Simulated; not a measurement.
# SiN2H7O at 3 levels of theory: results, times and hardware

SiN2H7O (SMILES [NH3+][Si-]([NH3+])O) has 11 atoms, and is taken here with a charge of +1 and with spin multiplicity 1. A run at the CCSD(T)/def2-SVP level (95 basis functions) needed 5.7 s, on 2 threads of an Arm Neoverse V2. Every run below took under ten seconds.

Neighbour distances: Si–O 1.68 Å, Si–N 2.04 Å, O–H 0.96 Å, N–H 1.02 to 1.03 Å. Single points, computed with an electronic-structure code. Hardware for each run: 2 threads of an Arm Neoverse V2.
- MP2 (def2-TZVPP, 233 functions; 8 frozen orbitals): 4.8 s; energy −477.52170 hartree, correlation energy −0.79774 hartree
- CCSD(T) (def2-SVP, 95 functions; 8 frozen orbitals): 5.7 s; energy −477.08513 hartree, correlation energy −0.69593 hartree

No cost ratio is given, since the runs differ in settings.

Another geometry was used too. Neighbour distances: Si–O 1.62 Å, Si–N 2.08 Å, O–H 0.95 Å, N–H 1.02 Å. Single point, computed with an electronic-structure code. Settings: def2-SVP (95 functions); no search from other starts. r²SCAN-D4 took 1.7 s on 2 threads of an Arm Neoverse V2. Result: energy −477.90145 hartree, HOMO–LUMO gap 5.15 eV.

The CCSD(T)/def2-SVP run was launched with `dft run input.yaml --threads 2 --pin off --max-ram 4350MiB --events-out events.jsonl --progress --plain --runs-dir runs`.

Times are wall-clock times, each measured once on a host shared with other jobs, which makes it rough. The times of the program are those of a development build of December 2026. Unless noted, its times include a search for a lower state from other starts. The results hold for the settings shown, and need not be converged.
